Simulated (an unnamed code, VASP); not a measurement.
# In2Se4Cl: results and run times by method

The system is a crystal of composition In2Se4Cl. A run at the r²SCAN level (7 atoms, 7×7×7 k mesh) took 27 min in VASP, with 1 MPI rank on an AMD EPYC (Zen 5).

Cell: 7 atoms, space group I-4, edges of 5.900, 5.900 and 7.225 Å, angles of 65.9°, 65.9° and 90°, 29.34 Å³ per atom. Single point with forces and stress, run with VASP 6.6.1. Settings: plane waves to 550 eV with PAW (Cl, In_d, Se); a 7×7×7 k mesh; no spin polarisation. r²SCAN took 27 min with 1 MPI rank on an AMD EPYC (Zen 5). Result: no gap, pressure 2.5 GPa, largest force 1.939 eV/Å.

The forces show that the atoms are well away from equilibrium. The time of r²SCAN includes a first step with PBE, which took 6.5 min.

Another cell: 7 atoms, space group I-4, edges of 5.750, 5.750 and 7.154 Å, angles of 66.3°, 66.3° and 90°, 27.80 Å³ per atom. Single point with forces, stress, bands on a path, DOS, Bader charges, populations and fields on a grid, computed with the unnamed code. Settings: plane waves to 420 eV with PAW; a 7×7×7 k mesh; no spin polarisation; started from an earlier run. PBE result: no gap, pressure 6.1 GPa, largest force 1.220 eV/Å.

The forces show that the atoms are well away from equilibrium. A busy host probably lengthened the run of PBE.

Each step of the r²SCAN run was launched with `mpirun -np 1 vasp_std > vasp.out`.

Each time is the wall time of a single run on a shared host, where other jobs can slow it. The unnamed code was a development build of December 2026. Results belong to these settings; their convergence is not shown here.
